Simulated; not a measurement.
# The cost of calculations on ZrSe3

The system is a crystal of composition ZrSe3. A relaxation of cell and atoms at the r²SCAN level (8 atoms, 4×4×4 k mesh) finished in 97 s, on 1 thread of an Arm Neoverse V2. Every run below took under five minutes.

Starting cell: 8 atoms, space group Pm-3n, edges of 5.796 Å, angles of 90°, 24.34 Å³ per atom. Relaxations of cell and atoms, computed with an electronic-structure code. Settings: a 4×4×4 k mesh; no spin polarisation.

| Method | Basis | Relaxed volume (Å³/atom) | Gap (eV) | Wall time | Hardware |
| --- | --- | --- | --- | --- | --- |
| PBE | PAW, 420 eV | 19.73 | none | 28 s | 1 thread, Intel Xeon 6975P-C (Granite Rapids) |
| r²SCAN | PAW, 500 eV | 19.61 | none | 97 s | 1 thread, Arm Neoverse V2 |

No ratio is drawn from the two times, since the runs differ in hardware and settings.

The r²SCAN run was launched with `dft run input.yaml --threads 1 --pin off --max-ram 3072MiB --backend cpu --events-out ev --progress --plain --runs-dir out`.

Each time is the wall time of a single run on a shared host, where other jobs can slow it. The program was a development build of December 2026, and later builds may differ in speed. Results belong to these settings; their convergence is not shown here.
